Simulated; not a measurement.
# What PBEsol and HSE06 cost for Si19N23

The system is a supercell of composition Si19N23 with a charge of +1 per cell. A run at the HSE06 level (42 atoms, 1×1×1 shifted k mesh) finished in 38 s, on 7 threads of an Arm Neoverse V2. Every run below took under a minute.

Cell: 42 atoms, edges of 7.625, 7.625 and 8.731 Å, angles of 90°, 90° and 120°, 10.47 Å³ per atom. Single point with forces, populations and analysis of states, computed with an electronic-structure code. Settings: plane waves to 420 eV with PAW; a 1×1×1 shifted k mesh; no spin polarisation; symmetry off. HSE06 took 38 s on 7 threads of an Arm Neoverse V2. Result: gap 2.72 eV, largest force 0.250 eV/Å.

Starting cell: 42 atoms, edges of 7.625, 7.625 and 8.731 Å, angles of 90°, 90° and 120°, 10.47 Å³ per atom. Its atoms' positions may differ from those above. Relaxation of the atoms, run with an electronic-structure code. Further output: populations. Settings: plane waves to 420 eV with PAW; a 1×1×1 shifted k mesh; no spin polarisation; symmetry off. PBEsol took 20 s on 7 threads of an Arm Neoverse V2. Result: gap 1.62 eV.

The HSE06 run was launched with `dft run in.yaml --threads 7 --pin off --max-ram 13300MiB --runs-dir r --events-out ev --progress --plain`.

Times are wall-clock times, each measured once on a shared host, where other jobs can slow it. The times of the program are those of a development build of December 2026. Gaps lie between the cell's highest filled and lowest empty level on the k mesh. The 1×1×1 mesh is coarse, and a denser one would cost more. Results belong to these settings; their convergence is not shown here.
